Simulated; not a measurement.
GaSiO at 9 levels of theory: results, times and hardware

GaSiO has 3 atoms, and is taken here as neutral and with spin multiplicity 6, which need not be its ground state. A run at the RPA@PBE/cc-pVDZ level (59 basis functions) needed 50 s, on 1 thread of an AMD EPYC.

Neighbour distances: Ga–Si 2.33 Å, Ga–O 1.67 Å. Single points, computed with an electronic-structure code. Each one ran with 1 thread of an AMD EPYC.

Method   Basis                   Energy (hartree)  Correlation energy (hartree)  Wall time  Notes
PBE      cc-pVDZ (59 functions)  −2288.73951       –                             30 s       unrestricted
r²SCAN   cc-pVDZ (59 functions)  −2289.18352       –                             79 s       unrestricted
HF       cc-pVDZ (59 functions)  −2286.80418       –                             22 s       unrestricted
B3LYP    cc-pVDZ (59 functions)  −2289.31228       –                             31 s       unrestricted
PBE0     cc-pVDZ (59 functions)  −2288.80314       –                             23 s       unrestricted
ωB97M-V  cc-pVDZ (59 functions)  −2289.10103       –                             47 s       unrestricted
B2PLYP   cc-pVDZ (59 functions)  −2288.64541       –                             20 s       20 frozen orbitals; unrestricted
MP2      6-31G* (69 functions)   −2286.75566       −0.23108                      1.4 s      20 frozen orbitals; restricted open-shell; no search from other starts; density fitting
RPA@PBE  cc-pVDZ (59 functions)  −2287.18953       −0.43638                      50 s       20 frozen orbitals; unrestricted

No ratio to PBE/cc-pVDZ is drawn for the higher levels, because of different settings or searches for a lower state.

The RPA@PBE/cc-pVDZ run was launched with:
    dft run in.yaml --threads 1 --pin off --events-out ev --progress --plain --max-ram 2393MiB

Each time is the wall time of a single run on a host shared with other jobs, which makes it rough. The times of the program are those of a development build of December 2026. Unless noted, its times include a search for a lower state from other starts. The results hold for the settings shown, and need not be converged.
